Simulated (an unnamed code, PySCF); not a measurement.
# Timings for AsP3SeSO: LDA, PBE0 and more

AsP3SeSO has 7 atoms, and is taken here as neutral and with spin multiplicity 1. An NMR calculation at the PBE0/pcSseg-1 level (195 basis functions) finished in 36 s in PySCF, on 1 thread of an Intel Xeon 6975P-C (Granite Rapids).

Neighbour distances include: As–Se 2.39 Å, As–S 2.26 Å, P–Se 2.23 Å, As–O 1.81 Å. NMR calculations, computed with PySCF 2.14.0 (with in-house routines). Settings: pcSseg-1 (195 functions); density fitting. Each one ran with 1 thread of an Intel Xeon 6975P-C (Granite Rapids).

| Method | HOMO–LUMO gap (eV) | Wall time | Notes |
| --- | --- | --- | --- |
| PBE0 | 4.96 | 36 s | also field gradients, a triplet excitation and fields on a grid |
| ωB97X-D | 8.35 | 39 s |  |

No ratio is drawn from the two times, since the runs differ in settings.

Neighbour distances at the start include: As–Se 2.42 Å, As–S 2.29 Å, P–Se 2.25 Å, As–O 1.85 Å. Geometry optimisation, computed with the unnamed code. Settings: def2-SVP (150 functions), LDA. Result: energy −6121.65700 hartree, dipole 0.83 D.

Each time is the wall time of a single run on a shared host, where other jobs can slow it. The unnamed code was a development build of December 2026. The results hold for the settings shown, and need not be converged.
